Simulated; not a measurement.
# VMo2S4 at 2 levels of theory: results, times and hardware

The system is a crystal of composition VMo2S4. A run at the r²SCAN level (7 atoms, 8×8×4 k mesh) took 60 s, on 1 thread of an Arm Neoverse V1. Every run below took under five minutes.

Cell: 7 atoms, space group Cmmm, edges of 4.839, 4.839 and 7.391 Å, angles of 90°, 90° and 105.3°, 23.84 Å³ per atom. Single points with forces and stress, computed with an electronic-structure code. Settings: an 8×8×4 k mesh; no spin polarisation. Each one ran with 1 thread of an Arm Neoverse V1.
- PBE (plane waves to 420 eV with PAW; also bands on a path, DOS, Bader charges, populations and fields on a grid): 2.7 min; no gap, pressure 0.0 GPa, largest force 0.002 eV/Å
- r²SCAN (plane waves to 500 eV with PAW): 60 s; no gap, pressure −1.0 GPa, largest force 0.206 eV/Å

No cost ratio is given, since the runs differ in settings.

The r²SCAN run was launched with `dft run input.yaml --threads 1 --pin off --max-ram 2560MiB --backend cpu --events-out ev --progress --plain --runs-dir out`.

Times are wall-clock times, each measured once on a host shared with other jobs, which makes it rough. The program was a development build of December 2026, and later builds may differ in speed. Results belong to these settings; their convergence is not shown here.
